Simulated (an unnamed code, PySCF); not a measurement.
C3H7ClO: results and run times by method

C3H7ClO (SMILES COCCCl) has 12 atoms, and is taken here as neutral and with spin multiplicity 1. A run at the CCSD(T)/def2-TZVPP level (264 basis functions) took 3.7 min in the unnamed code, on 4 threads of an Arm Neoverse V1.

Neighbour distances: C–Cl 1.78 Å, C–O 1.40 Å, C–C 1.52 Å, C–H 1.09 to 1.10 Å. Single points, computed with the unnamed code. Hardware for each run: 4 threads of an Arm Neoverse V1.

Method     Basis                       Energy (hartree)  Correlation energy (hartree)  HOMO–LUMO gap (eV)  Dipole (D)  Wall time  Notes
PBE-D4     def2-TZVPP (264 functions)  −653.60253        –                             5.75                1.71        2.6 s      also forces
r²SCAN-D4  def2-TZVPP (264 functions)  −653.88744        –                             6.43                1.80        5.0 s      also forces
B3LYP-D4   def2-TZVPP (264 functions)  −654.06393        –                             7.85                1.75        4.7 s      also forces
PBE0-D4    def2-TZVPP (264 functions)  −653.65832        –                             8.38                –           3.1 s
ωB97X-V    def2-TZVPP (264 functions)  −653.90375        –                             12.96               –           8.0 s
B2PLYP     def2-TZVPP (264 functions)  −653.73601        –                             –                   –           5.5 s      9 frozen orbitals
MP2        def2-QZVPP (508 functions)  −653.15570        −1.02012                      –                   –           27 s       9 frozen orbitals
CCSD(T)    def2-TZVPP (264 functions)  −653.15167        −1.03807                      –                   –           3.7 min    9 frozen orbitals

On like hardware and at like settings, r²SCAN-D4/def2-TZVPP took about 1.9 times as long as PBE-D4/def2-TZVPP, and B3LYP-D4/def2-TZVPP about 1.8 times. No ratio to PBE-D4/def2-TZVPP is drawn for the other higher levels, since the runs differ in settings.

Another geometry was used too. Neighbour distances: C–Cl 1.77 Å, C–O 1.41 Å, C–C 1.52 Å, C–H 1.09 to 1.10 Å. NMR calculations, run with PySCF 2.14.0 (with in-house routines). Settings: density fitting. Each run used 1 thread of an Arm Neoverse V1.

Method  Basis                     Mean C shielding (ppm)  Mean H shielding (ppm)  HOMO–LUMO gap (eV)  Notes
OPBE    3-21G (63 functions)      154.5                   29.53                   5.79
PBE0    pcSseg-1 (127 functions)  124.8                   28.18                   8.62                also field gradients

The CCSD(T)/def2-TZVPP run was launched with:
    dft run in.yaml --threads 4 --pin off --events-out ev --progress --plain --max-ram 10444MiB

Each time is the wall time of a single run on a host shared with other jobs, which makes it rough. The unnamed code was a development build of December 2026, and later builds may differ in speed. Unless noted, its times include a search for a lower state from other starts. Results belong to these settings; their convergence is not shown here.
